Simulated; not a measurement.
# What PBE and CCSD(T) cost for C3H8BClO

C3H8BClO (SMILES CCOB(C)Cl) has 14 atoms, and is taken here as neutral and with spin multiplicity 1. A run at the CCSD(T)/def2-TZVPP level (309 basis functions) needed 7.0 s, on one NVIDIA H100 GPU and 2 threads of an AMD EPYC 7R13 (Zen 3). Every run below took under ten seconds.

Neighbour distances include: B–Cl 1.79 Å, C–O 1.42 Å, B–O 1.34 Å, C–C 1.51 Å. Single points, computed with an electronic-structure code. Each one ran with one NVIDIA H100 GPU and 2 threads of an AMD EPYC 7R13 (Zen 3).

| Method | Basis | Energy (hartree) | Correlation energy (hartree) | HOMO–LUMO gap (eV) | Dipole (D) | Wall time | Notes |
| --- | --- | --- | --- | --- | --- | --- | --- |
| PBE-D4 | def2-TZVPP (309 functions) | −679.14179 | – | 6.49 | 1.35 | 4.2 s | also forces |
| r²SCAN-D4 | def2-TZVPP (309 functions) | −679.45771 | – | 7.20 | 1.36 | 4.7 s | also forces |
| B3LYP-D4 | def2-TZVPP (309 functions) | −679.65796 | – | 8.45 | 1.34 | 6.0 s | also forces |
| PBE0-D4 | def2-TZVPP (309 functions) | −679.20735 | – | 8.93 | – | 3.7 s |  |
| ωB97X-V | def2-TZVPP (309 functions) | −679.48292 | – | 13.61 | – | 6.0 s |  |
| B2PLYP | def2-TZVPP (309 functions) | −679.29517 | – | – | – | 9.0 s | 10 frozen orbitals |
| MP2 | def2-QZVPP (595 functions) | −678.66565 | −1.12630 | – | – | 5.5 s | 10 frozen orbitals |
| CCSD(T) | def2-TZVPP (309 functions) | −678.66603 | −1.14961 | – | – | 7.0 s | 10 frozen orbitals |

No ratio to PBE-D4/def2-TZVPP is drawn for the higher levels, because of different settings or a GPU on a shared host.

The CCSD(T)/def2-TZVPP run was launched with `dft run in.yaml --threads 2 --pin off --events-out ev --progress --plain --max-ram 32768MiB --backend cuda --devices 0, --max-vram 18GiB`.

Times are wall-clock times, each measured once on a host shared with other jobs, which makes it rough. Other jobs may have used the GPU too. The times of the program are those of a development build of December 2026. Unless noted, its times include a search for a lower state from other starts. The results hold for the settings shown, and need not be converged.
